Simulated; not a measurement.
Timings for C8Bi: PBE, CCSD(T) and more

C8Bi has 9 atoms, and is taken here with a charge of +1 and with spin multiplicity 1. A run at the CCSD(T)/def2-SVP level (138 basis functions) finished in 75 s, on 4 threads of an Arm Neoverse V2, building on an earlier run. Every run below took under five minutes.

Neighbour distances: C–Bi 2.03 Å, C–C 1.29 to 1.32 Å. Single points, run with an electronic-structure code. Settings: no search from other starts; core potential; started from an earlier run. Hardware for each run: 4 threads of an Arm Neoverse V2.

Method      Basis                      Energy (hartree)  Correlation energy (hartree)  HOMO–LUMO gap (eV)  Wall time  Notes
BLYP-D4     def2-TZVP (298 functions)  −518.94079        –                             1.14                3.7 s
PBE-D4      def2-TZVP (298 functions)  −518.66673        –                             1.16                3.9 s      also forces
r²SCAN-D4   def2-TZVP (298 functions)  −518.91383        –                             1.26                7.0 s
PBE0-D4     def2-TZVP (298 functions)  −518.59507        –                             2.13                7.5 s
r²SCANh-D4  def2-TZVP (298 functions)  −518.85518        –                             1.63                9.0 s
B2PLYP      def2-TZVP (298 functions)  −518.51685        –                             –                   14 s       12 frozen orbitals
MP2         def2-TZVP (298 functions)  −517.52477        −1.57671                      –                   87 s       12 frozen orbitals
CCSD(T)     def2-SVP (138 functions)   −516.78607        −1.18714                      –                   75 s       12 frozen orbitals

No ratio to PBE-D4/def2-TZVP is drawn for the higher levels, since the runs differ in settings. The T1 diagnostic reaches 0.053, so coupled cluster is less dependable here than usual.

The CCSD(T)/def2-SVP run was launched with:
    dft run in.yaml --threads 4 --pin off --events-out ev --progress --plain --max-ram 4787MiB

Times are wall-clock times, each measured once on a shared host, where other jobs can slow it. The times of the program are those of a development build of December 2026. Results belong to these settings; their convergence is not shown here.
